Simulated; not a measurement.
Timings for Sn6Bi: PBE, RPA@PBE and more

Sn6Bi has 7 atoms, and is taken here with a charge of −1 and with spin multiplicity 1. A run at the RPA@PBE/def2-SVPD level (224 basis functions) needed 25 s, on 4 threads of an Arm Neoverse V2, building on an earlier run. Every run below took under a minute.

Neighbour distances: Sn–Bi 3.04 to 3.27 Å, Sn–Sn 2.80 to 3.29 Å. Single points, computed with an electronic-structure code. Settings: no search from other starts; core potential; started from an earlier run. Hardware for each run: 4 threads of an Arm Neoverse V2.

Method     Basis                      Energy (hartree)  Correlation energy (hartree)  HOMO–LUMO gap (eV)  Wall time  Notes
PBE-D4     def2-SVP (182 functions)   −1500.84060       –                             0.74                4.6 s      also forces
r²SCAN-D4  def2-SVP (182 functions)   −1501.36292       –                             0.86                10 s
PBE0-D4    def2-SVP (182 functions)   −1500.84167       –                             1.79                9.0 s
MP2        def2-SVPD (224 functions)  −1494.71266       −0.83751                      –                   17 s       28 frozen orbitals
RPA@PBE    def2-SVPD (224 functions)  −1495.00992       −1.22672                      –                   25 s       28 frozen orbitals

No ratio to PBE-D4/def2-SVP is drawn for the higher levels, since the runs differ in settings.

The RPA@PBE/def2-SVPD run was launched with:
    dft run in.yaml --threads 4 --pin off --events-out ev --progress --plain --max-ram 4787MiB

Times are wall-clock times, each measured once on a shared host, where other jobs can slow it. The program was a development build of December 2026, and later builds may differ in speed. The results hold for the settings shown, and need not be converged.
